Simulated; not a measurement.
# C2H2LiNaSi: results and run times by method

C2H2LiNaSi has 7 atoms, and is taken here as neutral and with spin multiplicity 1. A run at the r²SCAN-D4/def2-SVP level (80 basis functions) needed 1.4 s, on 2 threads of an Arm Neoverse V2.

Neighbour distances include: Si–C 1.74 Å, Li–Si 2.52 Å, Na–Li 2.62 Å, C–C 1.32 Å. Single points, computed with an electronic-structure code. Each one ran with 2 threads of an Arm Neoverse V2.

| Method | Basis | Energy (hartree) | Wall time | Notes |
| --- | --- | --- | --- | --- |
| r²SCAN-D4 | def2-SVP (80 functions) | −536.29030 | 1.4 s | no search from other starts |
| HF | STO-3G (35 functions) | −528.65640 | 0.12 s |  |

No ratio is drawn from the two times, since the runs differ in settings.

The r²SCAN-D4/def2-SVP run was launched with `dft run input.yaml --threads 2 --pin off --max-ram 4350MiB --events-out events.jsonl --progress --plain --runs-dir runs`.

Each time is the wall time of a single run on a host shared with other jobs, which makes it rough. The times of the program are those of a development build of December 2026. Unless noted, its times include a search for a lower state from other starts. The results hold for the settings shown, and need not be converged.
